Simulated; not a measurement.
# What PBE and r²SCAN cost for AgO3Cl

The system is a crystal of composition AgO3Cl. A run at the r²SCAN level (5 atoms, 6×6×6 k mesh) took 16 s, on 1 thread of an Arm Neoverse V1.

Cell: 5 atoms, space group R3m, edges of 4.325 Å, angles of 78.9°, 15.37 Å³ per atom. Single points with forces and stress, run with an electronic-structure code. Settings: no spin polarisation.

| Method | Basis | k mesh | Gap (eV) | Pressure (GPa) | Largest force (eV/Å) | Wall time | Hardware |
| --- | --- | --- | --- | --- | --- | --- | --- |
| PBE | PAW, 420 eV | 7×7×7 | 2.68 | 1.1 | 0.333 | 5.1 s | 2 threads, Arm Neoverse V1 |
| r²SCAN | PAW, 500 eV | 6×6×6 | 3.16 | −3.4 | 0.397 | 16 s | 1 thread, Arm Neoverse V1 |

No cost ratio is given, since the runs differ in hardware and settings.

The starting cell is the same as above. Relaxation of cell and atoms, run with an electronic-structure code. Settings: plane waves to 500 eV with PAW; a 6×6×6 k mesh; no spin polarisation. r²SCAN took 1.9 min on 1 thread of an Arm Neoverse V1. Result: relaxed volume 14.38 Å³/atom, gap 3.24 eV.

The r²SCAN (single point) run was launched with `dft run input.yaml --threads 1 --pin off --max-ram 2560MiB --backend cpu --events-out ev --progress --plain --runs-dir out`.

Each time is the wall time of a single run on a shared host, where other jobs can slow it. The program was a development build of December 2026, and later builds may differ in speed. Gaps are read on the k mesh, which can miss the band edges. The results hold for the settings shown, and need not be converged.
